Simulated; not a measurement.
# Sn10H16O4: results and run times by method

Sn10H16O4 has 30 atoms, and is taken here with a charge of +1 and with spin multiplicity 2. A run at the PBE0-D4/def2-TZVP level (720 basis functions) needed 10 s, on one NVIDIA H100 GPU and 2 threads of an AMD EPYC 7R13 (Zen 3).

Neighbour distances: Sn–Sn 2.83 to 2.92 Å, Sn–O 2.04 to 2.49 Å, Sn–H 1.73 to 1.76 Å, O–H 0.98 Å. Single points, computed with an electronic-structure code. Settings: unrestricted; no search from other starts; core potential. Each run used one NVIDIA H100 GPU and 2 threads of an AMD EPYC 7R13 (Zen 3).

| Method | Basis | Energy (hartree) | Wall time | Notes |
| --- | --- | --- | --- | --- |
| PBE-D4 | def2-TZVP (720 functions) | −2453.37547 | 7.5 s | density fitting; started from an earlier run |
| B97M-V | def2-SVP (396 functions) | −2453.10176 | 17 s | also forces |
| PBE0-D4 | def2-TZVP (720 functions) | −2453.44285 | 10 s | density fitting |

No ratio to PBE-D4/def2-TZVP is drawn for B97M-V/def2-SVP or PBE0-D4/def2-TZVP, since the runs differ in settings.

The PBE0-D4/def2-TZVP run was launched with `dft run in.yaml --threads 2 --pin off --events-out ev --progress --plain --max-ram 22528MiB --backend cuda --devices 0, --max-vram 18GiB`.

Each time is the wall time of a single run on a shared host, where other jobs can slow it. Other jobs may have used the GPU too. The program was a development build of December 2026, and later builds may differ in speed. The results hold for the settings shown, and need not be converged.
